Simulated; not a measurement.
What PBE and r²SCAN cost for Fe3Al

The system is a crystal of composition Fe3Al. A run at the r²SCAN level (4 atoms, 14×14×6 k mesh) took 2.2 min, on 2 threads of an Arm Neoverse V1. Every run below took under five minutes.

Cell: 4 atoms, space group Cmmm, edges of 2.549, 2.549 and 7.797 Å, angles of 90°, 90° and 106.5°, 12.14 Å³ per atom. Single points with forces, stress and populations, computed with an electronic-structure code. Settings: spin-polarised.

Method  Basis        k mesh   Gap (eV)  Pressure (GPa)  Largest force (eV/Å)  Net moment (μB)  Wall time  Hardware                    Notes
PBE     PAW, 420 eV  18×18×6  none      −0.8            0.018                 6.49             2.2 min    1 thread, Arm Neoverse V1
r²SCAN  PAW, 500 eV  14×14×6  none      1.6             0.095                 7.50             2.2 min    2 threads, Arm Neoverse V1  also Bader charges and fields on a grid

No cost ratio is given, since the runs differ in hardware and settings.

The r²SCAN run was launched with:
    dft run input.yaml --threads 2 --pin off --max-ram 4096MiB --backend cpu --events-out ev --progress --plain --runs-dir out

Times are wall-clock times, each measured once on a host shared with other jobs, which makes it rough. The times of the program are those of a development build of December 2026. With spin, its times can include a search for a lower state. The results hold for the settings shown, and need not be converged.
